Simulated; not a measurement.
# Timings for C10H11BOs: PBE, CCSD(T) and more

C10H11BOs has 23 atoms, and is taken here as neutral and with spin multiplicity 3, which need not be its ground state. A run at the CCSD(T)/def2-SVP level (241 basis functions) finished in 81 s, on one NVIDIA H100 GPU and 2 threads of an AMD EPYC 7R13 (Zen 3), building on an earlier run.

Neighbour distances include: Os–C 2.07 to 2.41 Å, Os–B 2.29 Å, C–C 1.39 to 1.47 Å, B–C 1.55 Å. Single points, run with an electronic-structure code. Settings: unrestricted; no search from other starts; core potential; started from an earlier run. Each run used one NVIDIA H100 GPU and 2 threads of an AMD EPYC 7R13 (Zen 3).

| Method | Basis | Energy (hartree) | Correlation energy (hartree) | Wall time | Notes |
| --- | --- | --- | --- | --- | --- |
| PBE-D4 | def2-TZVP (447 functions) | −502.86172 | – | 6.5 s | density fitting |
| B97M-V | def2-TZVP (447 functions) | −503.35713 | – | 12 s | density fitting |
| r²SCAN-D4 | def2-TZVP (447 functions) | −503.14689 | – | 8.0 s | density fitting |
| B3LYP-D4 | def2-TZVP (447 functions) | −503.39470 | – | 6.5 s | density fitting |
| HSE06-D4 | def2-TZVP (447 functions) | −502.82137 | – | 8.0 s | density fitting |
| PBE0-D4 | def2-TZVP (447 functions) | −502.84732 | – | 8.5 s | density fitting |
| MP2 | def2-TZVP (447 functions) | −501.87338 | −2.18562 | 13 s | 11 frozen orbitals |
| RPA@PBE | def2-TZVP (447 functions) | −502.85755 | −3.30885 | 13 s | 11 frozen orbitals |
| CCSD(T) | def2-SVP (241 functions) | −501.17713 | −1.95231 | 81 s | 11 frozen orbitals |

No ratio to PBE-D4/def2-TZVP is drawn for the higher levels, because of different settings or a start from an earlier run.

The CCSD(T)/def2-SVP run was launched with `dft run in.yaml --threads 2 --pin off --events-out ev --progress --plain --max-ram 32768MiB --backend cuda --devices 0, --max-vram 18GiB`.

Times are wall-clock times, each measured once on a shared host, where other jobs can slow it. Other jobs may have used the GPU too. The program was a development build of December 2026, and later builds may differ in speed. The results hold for the settings shown, and need not be converged.
